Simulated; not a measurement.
# How long does CCSDT(Q) take for BeGaH3?

BeGaH3 has 5 atoms, and is taken here as neutral and with spin multiplicity 3, which need not be its ground state. A run at the CCSDT(Q)/cc-pVDZ level (56 basis functions) needed 2.0 min, on 1 thread of an AMD EPYC.

Neighbour distances: Be–Ga 2.27 Å, Ga–H 1.58 Å, Be–H 1.34 Å. Single points, run with an electronic-structure code.

| Method | Basis | Energy (hartree) | Correlation energy (hartree) | Wall time | Hardware | Notes |
| --- | --- | --- | --- | --- | --- | --- |
| BLYP | cc-pVDZ (56 functions) | −1941.27527 | – | 35 s | 1 thread, AMD EPYC | unrestricted |
| PBE | cc-pVDZ (56 functions) | −1940.88857 | – | 21 s | 1 thread, AMD EPYC | unrestricted |
| r²SCAN | cc-pVDZ (56 functions) | −1941.19983 | – | 17 s | 1 thread, AMD EPYC | unrestricted |
| HF | cc-pVDZ (56 functions) | −1939.47108 | – | 8.1 s | 1 thread, AMD EPYC | unrestricted |
| B3LYP | cc-pVDZ (56 functions) | −1941.28276 | – | 13 s | 1 thread, AMD EPYC | unrestricted |
| PBE0 | cc-pVDZ (56 functions) | −1940.93747 | – | 13 s | 1 thread, AMD EPYC | unrestricted |
| ωB97M-V | cc-pVDZ (56 functions) | −1941.08280 | – | 44 s | 1 thread, AMD EPYC | unrestricted |
| PBE-QIDH | cc-pVDZ (56 functions) | −1940.52525 | – | 14 s | 1 thread, AMD EPYC | 15 frozen orbitals; unrestricted |
| MP2 | cc-pVDZ (56 functions) | −1939.56502 | −0.09394 | 12 s | 1 thread, AMD EPYC | 15 frozen orbitals; unrestricted; also forces |
| RPA@PBE | cc-pVDZ (56 functions) | −1939.68185 | −0.24571 | 29 s | 1 thread, AMD EPYC | 15 frozen orbitals; unrestricted |
| CCSD(T) | cc-pVDZ (56 functions) | −1939.59961 | −0.12853 | 23 s | 1 thread, AMD EPYC | 15 frozen orbitals; unrestricted |
| CCSD(T) | def2-TZVPP (109 functions) | −1939.65169 | −0.14473 | 4.2 s | 1 × NVIDIA H100 + 2 threads, AMD EPYC 7R13 (Zen 3) | 15 frozen orbitals; restricted open-shell |
| CCSDT(Q) | cc-pVDZ (56 functions) | −1939.60076 | −0.12968 | 2.0 min | 1 thread, AMD EPYC | 15 frozen orbitals; unrestricted |

No ratio to PBE/cc-pVDZ is drawn for the higher levels, because of different hardware or settings or searches for a lower state. CCSDT(Q)/cc-pVDZ lies 1.15 millihartree below CCSD(T)/cc-pVDZ. A busy host probably lengthened several of these runs.

The CCSDT(Q)/cc-pVDZ run was launched with `dft run in.yaml --threads 1 --pin off --events-out ev --progress --plain --max-ram 2393MiB`.

Each time is the wall time of a single run on a host shared with other jobs, which makes it rough. Other jobs may have used the GPU too. The times of the program are those of a development build of December 2026. Unless noted, its times include a search for a lower state from other starts. Results belong to these settings; their convergence is not shown here.
